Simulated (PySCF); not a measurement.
# C8H10P2: results and run times by method

C8H10P2 (SMILES Cc1pccpc1C1CC1) has 20 atoms, and is taken here as neutral and with spin multiplicity 1. An NMR calculation at the PBE0/pcSseg-1 level (234 basis functions) needed 84 s in PySCF, on 1 thread of an Arm Neoverse N1.

Neighbour distances: C–P 1.73 to 1.75 Å, C–C 1.38 to 1.51 Å, C–H 1.09 to 1.10 Å. NMR calculations, computed with PySCF 2.14.0 (with in-house routines). Settings: pcSseg-1 (234 functions); density fitting. Each run used 1 thread of an Arm Neoverse N1.
- B97-2: 86 s; mean C shielding 90.0 ppm, mean H shielding 28.03 ppm, HOMO–LUMO gap 4.39 eV
- PBE0 (continuum solvent, water): 84 s; mean C shielding 88.2 ppm, mean H shielding 27.74 ppm, HOMO–LUMO gap 4.61 eV

No cost ratio is given, since the runs differ in settings.

Times are wall-clock times, each measured once on a shared host, where other jobs can slow it. The results hold for the settings shown, and need not be converged.
